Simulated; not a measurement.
# What PBE and r²SCAN cost for Pb26S27

The system is a supercell of composition Pb26S27 with a charge of −2 per cell. A run at the r²SCAN level (53 atoms, 2×2×2 k mesh) took 96 s, on 4 threads of an Arm Neoverse V2. Every run below took under five minutes.

Starting cell: 53 atoms, edges of 12.583 Å, angles of 60°, 26.58 Å³ per atom. Relaxation of the atoms, computed with an electronic-structure code. Further output: populations and field gradients. Settings: plane waves to 420 eV with PAW; a 2×2×2 k mesh; no spin polarisation. PBE took 94 s on 4 threads of an Arm Neoverse V2. Result: gap 0.49 eV.

Cell: 53 atoms, edges of 12.583 Å, angles of 60°, 26.58 Å³ per atom. Its atoms' positions may differ from those above. Single point with forces, stress, populations, fields on a grid and field gradients, computed with an electronic-structure code. Settings: plane waves to 500 eV with PAW; a 2×2×2 k mesh; no spin polarisation. r²SCAN took 96 s on 4 threads of an Arm Neoverse V2. Result: gap 0.73 eV, largest force 0.040 eV/Å.

The r²SCAN run was launched with `dft run input.yaml --threads 4 --pin off --max-ram 8192MiB --backend cpu --events-out ev --progress --plain --runs-dir out`.

Times are wall-clock times, each measured once on a host shared with other jobs, which makes it rough. The times of the program are those of a development build of December 2026. Gaps lie between the cell's highest filled and lowest empty level on the k mesh. Results belong to these settings; their convergence is not shown here.
